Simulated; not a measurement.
The cost of calculations on C2H5BSi

C2H5BSi has 9 atoms, and is taken here as neutral and with spin multiplicity 1. A run at the CCSD(T)/def2-TZVPP level (205 basis functions) needed 51 s, on 2 threads of an Arm Neoverse V2. Every run below took under a minute.

Neighbour distances include: Si–C 1.73 to 1.87 Å, B–Si 1.88 Å, B–C 1.49 Å, C–H 1.08 to 1.09 Å. Single points, computed with an electronic-structure code. Settings: def2-TZVPP (205 functions). Hardware for each run: 2 threads of an Arm Neoverse V2.

Method     Energy (hartree)  Correlation energy (hartree)  HOMO–LUMO gap (eV)  Wall time  Notes
PBE-D4     −393.23822        –                             –                   2.0 s
r²SCAN-D4  −393.44066        –                             –                   4.5 s
B3LYP-D4   −393.57069        –                             –                   2.8 s
PBE0-D4    −393.28068        –                             5.81                2.7 s
ωB97M-V    −393.45508        –                             –                   9.0 s
CCSD(T)    −392.83503        −0.61081                      –                   51 s       8 frozen orbitals

At the same numerical settings on the same kind of machine, r²SCAN-D4 took about 2.2 times as long as PBE-D4, ωB97M-V about 4.4 times and CCSD(T) about 25 times.

The CCSD(T) run was launched with:
    dft run in.yaml --threads 2 --pin off --events-out ev --progress --plain --max-ram 4352MiB

Each time is the wall time of a single run on a shared host, where other jobs can slow it. The times of the program are those of a development build of December 2026. Unless noted, its times include a search for a lower state from other starts. Results belong to these settings; their convergence is not shown here.
